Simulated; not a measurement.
# The cost of calculations on C5H3FN2

C5H3FN2 (SMILES C#Cn1nccc1F) has 11 atoms, and is taken here as neutral and with spin multiplicity 1. A run at the r²SCAN-D4/def2-SVP level (127 basis functions) finished in 2.2 s, on 2 threads of an Arm Neoverse V2. Every run below took under ten seconds.

Neighbour distances include: C–F 1.33 Å, N–N 1.34 Å, C–N 1.31 to 1.36 Å, C–C 1.20 to 1.41 Å. Single points, computed with an electronic-structure code. Each run used 2 threads of an Arm Neoverse V2.
- r²SCAN-D4 (def2-SVP, 127 functions; no search from other starts): 2.2 s; energy −401.04397 hartree, HOMO–LUMO gap 5.21 eV
- HF (STO-3G, 43 functions): 0.20 s; energy −394.14150 hartree

No ratio is drawn from the two times, since the runs differ in settings.

The r²SCAN-D4/def2-SVP run was launched with `dft run input.yaml --threads 2 --pin off --max-ram 5220MiB --events-out events.jsonl --progress --plain --runs-dir runs`.

Each time is the wall time of a single run on a shared host, where other jobs can slow it. The times of the program are those of a development build of December 2026. Unless noted, its times include a search for a lower state from other starts. The results hold for the settings shown, and need not be converged.
